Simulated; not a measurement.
CH5GaSn: results and run times by method

CH5GaSn has 8 atoms, and is taken here as neutral and with spin multiplicity 1. A run at the CCSD(T)/def2-TZVPP level (199 basis functions) finished in 4.2 min, on 2 threads of an Arm Neoverse N1.

Neighbour distances: Sn–C 2.14 Å, Ga–C 2.03 Å, Sn–H 1.71 Å, C–H 1.10 Å. Single points, computed with an electronic-structure code. Settings: core potential. Each run used 2 threads of an Arm Neoverse N1.

Method      Basis                       Energy (hartree)  Correlation energy (hartree)  HOMO–LUMO gap (eV)  Dipole (D)  Wall time  Notes
BLYP-D4     def2-TZVPP (199 functions)  −2180.24555       –                             2.65                –           5.5 s
PBEsol      def2-TZVPP (199 functions)  −2178.01317       –                             –                   –           4.9 s
B97M-V      def2-TZVPP (199 functions)  −2179.87619       –                             –                   –           23 s
r²SCAN-D4   def2-TZVPP (199 functions)  −2180.28006       –                             3.07                1.01        13 s       also forces
HSE06-D4    def2-TZVPP (199 functions)  −2179.93886       –                             3.62                –           8.0 s
PBE0-D4     def2-TZVPP (199 functions)  −2179.94434       –                             4.37                –           7.5 s
r²SCAN0-D4  def2-TZVPP (199 functions)  −2180.22310       –                             4.60                –           13 s
B2PLYP      def2-TZVPP (199 functions)  −2179.62310       –                             –                   –           14 s       14 frozen orbitals
MP2         def2-QZVPP (378 functions)  −2178.58692       −1.19066                      –                   –           48 s       14 frozen orbitals
RPA@PBE     def2-TZVPP (199 functions)  −2178.42242       −1.12639                      –                   –           14 s       14 frozen orbitals
CCSD(T)     def2-TZVPP (199 functions)  −2178.11896       −0.76632                      –                   –           4.2 min    14 frozen orbitals

At the same numerical settings on the same kind of machine, B2PLYP/def2-TZVPP took about 2.5 times as long as BLYP-D4/def2-TZVPP, RPA@PBE/def2-TZVPP about 2.5 times and CCSD(T)/def2-TZVPP about 46 times. No ratio to BLYP-D4/def2-TZVPP is drawn for r²SCAN-D4/def2-TZVPP or MP2/def2-QZVPP, since the runs differ in settings.

The CCSD(T)/def2-TZVPP run was launched with:
    dft run in.yaml --threads 2 --pin off --events-out ev --progress --plain --max-ram 4352MiB

Times are wall-clock times, each measured once on a shared host, where other jobs can slow it. The times of the program are those of a development build of December 2026. Unless noted, its times include a search for a lower state from other starts. Results belong to these settings; their convergence is not shown here.
